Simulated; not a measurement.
# C2H3NS: results and run times by method

C2H3NS has 7 atoms, and is taken here as neutral and with spin multiplicity 1. A run at the CCSD(T)/def2-TZVPP level (177 basis functions) took 37 s, on 2 threads of an Arm Neoverse V2. Every run below took under a minute.

Neighbour distances: C–S 1.62 to 1.86 Å, C–N 1.15 Å, S–H 1.35 Å, C–H 1.08 Å. Single points, run with an electronic-structure code. Settings: def2-TZVPP (177 functions). Hardware for each run: 2 threads of an Arm Neoverse V2.

| Method | Energy (hartree) | Correlation energy (hartree) | HOMO–LUMO gap (eV) | Wall time | Notes |
| --- | --- | --- | --- | --- | --- |
| PBE-D4 | −530.57402 | – | – | 1.6 s |  |
| r²SCAN-D4 | −530.79564 | – | – | 3.4 s |  |
| B3LYP-D4 | −530.92681 | – | – | 2.1 s |  |
| PBE0-D4 | −530.60160 | – | 5.86 | 2.2 s |  |
| ωB97M-V | −530.82409 | – | – | 6.0 s |  |
| CCSD(T) | −530.14791 | −0.76052 | – | 37 s | 8 frozen orbitals |

With matching settings and hardware, r²SCAN-D4 took about 2.2 times as long as PBE-D4, ωB97M-V about 3.9 times and CCSD(T) about 24 times.

The CCSD(T) run was launched with `dft run in.yaml --threads 2 --pin off --events-out ev --progress --plain --max-ram 4352MiB`.

Times are wall-clock times, each measured once on a shared host, where other jobs can slow it. The times of the program are those of a development build of December 2026. Unless noted, its times include a search for a lower state from other starts. The results hold for the settings shown, and need not be converged.
